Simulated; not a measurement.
# What r²SCAN and CCSD(T) cost for CuGeSiH3

CuGeSiH3 (SMILES [SiH2]1[Cu-][GeH+]1) has 6 atoms, and is taken here as neutral and with spin multiplicity 1. A run at the CCSD(T)/def2-TZVP level (148 basis functions) finished in 53 s, on 2 threads of an Intel Xeon Platinum 8488C (Sapphire Rapids). Every run below took under a minute.

Neighbour distances include: Cu–Ge 2.43 Å, Ge–Si 2.34 Å, Cu–Si 2.38 Å, Ge–H 1.60 Å. Single points, run with an electronic-structure code. Each run used 2 threads of an Intel Xeon Platinum 8488C (Sapphire Rapids).

| Method | Basis | Energy (hartree) | Correlation energy (hartree) | HOMO–LUMO gap (eV) | Dipole (D) | Wall time | Notes |
| --- | --- | --- | --- | --- | --- | --- | --- |
| PBE0 | def2-TZVPD (172 functions) | −4008.18489 | – | 3.95 | 2.47 | 6.3 s | also forces |
| CCSD(T) | def2-TZVP (148 functions) | −4005.96214 | −1.01938 | – | – | 53 s | 19 frozen orbitals |

No cost ratio is given, since the runs differ in settings.

Another geometry was used too. Neighbour distances include: Cu–Ge 2.37 Å, Ge–Si 2.31 Å, Cu–Si 2.45 Å, Ge–H 1.61 Å. Single point, computed with an electronic-structure code. Settings: def2-SVP (96 functions); no search from other starts. r²SCAN-D4 took 1.4 s on 2 threads of an Intel Xeon Platinum 8488C (Sapphire Rapids). Result: energy −4008.16298 hartree, HOMO–LUMO gap 2.68 eV.

The CCSD(T)/def2-TZVP run was launched with `dft run input.yaml --threads 2 --pin off --max-ram 4350MiB --events-out events.jsonl --progress --plain --runs-dir runs`.

Each time is the wall time of a single run on a shared host, where other jobs can slow it. The program was a development build of December 2026, and later builds may differ in speed. Unless noted, its times include a search for a lower state from other starts. The results hold for the settings shown, and need not be converged.
